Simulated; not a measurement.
# The cost of calculations on In31As33

The system is a supercell of composition In31As33 with a charge of +1 per cell. A run at the HSE06 level (64 atoms, 1×1×1 shifted k mesh) needed 1.8 min, on one NVIDIA GB200 GPU and 8 threads of an Arm Neoverse V2. Every run below took under five minutes.

Cell: 64 atoms, edges of 12.175 Å, angles of 90°, 28.20 Å³ per atom. Single point with forces, populations and analysis of states, run with an electronic-structure code. Settings: plane waves to 420 eV with PAW; a 1×1×1 shifted k mesh; spin-polarised; symmetry off. HSE06 took 1.8 min on one NVIDIA GB200 GPU and 8 threads of an Arm Neoverse V2. Result: largest force 0.056 eV/Å.

At one k point in this cell, the results of HSE06 may be off.

Starting cell: 64 atoms, edges of 12.175 Å, angles of 90°, 28.20 Å³ per atom. Its atoms' positions may differ from those above. Relaxation of the atoms, run with an electronic-structure code. Further output: populations. Settings: plane waves to 420 eV with PAW; a 1×1×1 shifted k mesh; spin-polarised; symmetry off. PBEsol took 8.8 s on one NVIDIA GB200 GPU and 8 threads of an Arm Neoverse V2. Result: gap 0.15 eV, net moment 1.00 μB.

The HSE06 run was launched with `dft run in.yaml --threads 8 --pin off --max-ram 118750MiB --runs-dir r --events-out ev --progress --plain --backend cuda --devices 0, --max-vram 170GiB`.

Times are wall-clock times, each measured once on a host shared with other jobs, which makes it rough. Other jobs may have used the GPU too. The program was a development build of December 2026, and later builds may differ in speed. With spin, its times can include a search for a lower state. Gaps lie between the cell's highest filled and lowest empty level on the k mesh. The results hold for the settings shown, and need not be converged.
